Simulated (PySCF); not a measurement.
How long does PBE0 take for C5H6FNO2?

C5H6FNO2 (SMILES N#CC1COC(F)CO1) has 15 atoms, and is taken here as neutral and with spin multiplicity 1. An NMR calculation at the PBE0/pcSseg-1 level (183 basis functions) took 27 s in PySCF, on 1 thread of an Arm Neoverse V2. Every run below took under a minute.

Neighbour distances include: C–F 1.38 Å, C–O 1.38 to 1.42 Å, C–N 1.14 Å, C–C 1.46 to 1.54 Å. NMR calculations, computed with PySCF 2.14.0 (with in-house routines). Settings: density fitting. Hardware for each run: 1 thread of an Arm Neoverse V2.

Method  Basis                     Mean C shielding (ppm)  Mean H shielding (ppm)  HOMO–LUMO gap (eV)  Wall time  Notes
LDA     3-21G (93 functions)      130.5                   27.84                   5.19                8.7 s
PBE0    pcSseg-1 (183 functions)  101.9                   27.25                   8.22                27 s       also field gradients

No cost ratio is given, since the runs differ in settings.

Times are wall-clock times, each measured once on a shared host, where other jobs can slow it. The results hold for the settings shown, and need not be converged.
